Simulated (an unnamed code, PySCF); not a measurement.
# What CCSD(T) cost for CH5AlBNO

CH5AlBNO (SMILES N[BH][Al]1[CH2][O]1) has 10 atoms, and is taken here as neutral and with spin multiplicity 1. A run at the CCSD(T)/def2-TZVPP level (236 basis functions) needed 12 min in the unnamed code, on 2 threads of an Arm Neoverse V1.

Neighbour distances include: Al–O 1.72 Å, Al–C 1.90 Å, Al–B 2.12 Å, C–O 1.47 Å. Single points, computed with the unnamed code. Hardware for each run: 2 threads of an Arm Neoverse V1.

| Method | Basis | Energy (hartree) | Correlation energy (hartree) | HOMO–LUMO gap (eV) | Dipole (D) | Wall time | Notes |
| --- | --- | --- | --- | --- | --- | --- | --- |
| LDA | def2-TZVPP (236 functions) | −435.76852 | – | 2.48 | – | 2.0 s |  |
| BLYP-D4 | def2-TZVPP (236 functions) | −438.42335 | – | 2.56 | – | 3.7 s |  |
| B97M-V | def2-TZVPP (236 functions) | −438.38046 | – | 2.83 | – | 16 s |  |
| r²SCAN-D4 | def2-TZVPP (236 functions) | −438.32692 | – | 2.90 | 4.47 | 8.5 s | also forces |
| HSE06-D4 | def2-TZVPP (236 functions) | −438.10614 | – | 3.70 | – | 5.5 s |  |
| PBE0-D4 | def2-TZVPP (236 functions) | −438.12271 | – | 4.47 | – | 4.6 s |  |
| ωB97X-V | def2-TZVPP (236 functions) | −438.35853 | – | 8.78 | – | 13 s |  |
| PBE-QIDH | def2-TZVPP (236 functions) | −437.99646 | – | – | – | 9.0 s | 9 frozen orbitals |
| MP2 | def2-QZVPP (448 functions) | −437.63850 | −0.84631 | – | – | 37 s | 9 frozen orbitals |
| RPA@PBE | def2-TZVPP (236 functions) | −438.00901 | −1.29262 | – | – | 13 s | 9 frozen orbitals |
| CCSD(T) | def2-TZVPP (236 functions) | −437.63194 | −0.85622 | – | – | 12 min | 9 frozen orbitals |

With matching settings and hardware, PBE-QIDH/def2-TZVPP took about 4.5 times as long as LDA/def2-TZVPP, RPA@PBE/def2-TZVPP about 6.5 times and CCSD(T)/def2-TZVPP about 360 times. No ratio to LDA/def2-TZVPP is drawn for r²SCAN-D4/def2-TZVPP or MP2/def2-QZVPP, since the runs differ in settings.

Neighbour distances include: Al–O 1.72 Å, Al–C 1.90 Å, Al–B 2.12 Å, C–O 1.47 Å. Single points with forces, computed with PySCF 2.14.0. Hardware for each run: 1 thread of an Intel Xeon at 2.7 GHz.

| Method | Basis | Energy (hartree) | HOMO–LUMO gap (eV) | Dipole (D) |
| --- | --- | --- | --- | --- |
| PBE | 6-31+G* (104 functions) | −437.97758 | 2.57 | 4.50 |
| HF | def2-SVP (99 functions) | −436.45594 | 10.43 | 5.13 |
| PBE0 | def2-SVP (99 functions) | −437.80160 | 4.57 | 4.77 |

The CCSD(T)/def2-TZVPP run was launched with `dft run in.yaml --threads 2 --pin off --events-out ev --progress --plain --max-ram 4352MiB`.

Times are wall-clock times, each measured once on a host shared with other jobs, which makes it rough. The unnamed code was a development build of December 2026, and later builds may differ in speed. Unless noted, its times include a search for a lower state from other starts. The results hold for the settings shown, and need not be converged.
